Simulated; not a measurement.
# How long does r²SCAN take for SrMoO3?

The system is a crystal of composition SrMoO3. A run at the r²SCAN level (5 atoms, 10×10×10 k mesh) took 43 s, on 2 threads of an AMD EPYC 9B14 (Zen 4). Every run below took under a minute.

Cell: 5 atoms, space group Pm-3m, edges of 3.997 Å, angles of 90°, 12.77 Å³ per atom. Single points with forces, stress, bands on a path, DOS, Bader charges and populations, computed with an electronic-structure code. Settings: a 10×10×10 k mesh.
- PBE (plane waves to 420 eV with PAW; no spin polarisation; also fields on a grid): 48 s on 1 thread of an Arm Neoverse V2; no gap, pressure 0.0 GPa
- r²SCAN (plane waves to 500 eV with PAW; spin-polarised): 43 s on 2 threads of an AMD EPYC 9B14 (Zen 4); no gap, pressure −3.4 GPa, net moment 0.56 μB

No ratio is drawn from the two times, since the runs differ in hardware and settings.

The r²SCAN run was launched with `dft run input.yaml --threads 2 --pin off --max-ram 5120MiB --backend cpu --events-out ev --progress --plain --runs-dir out`.

Each time is the wall time of a single run on a shared host, where other jobs can slow it. The times of the program are those of a development build of December 2026. With spin, its times can include a search for a lower state. Some runs may not have reached the lowest state. The results hold for the settings shown, and need not be converged.
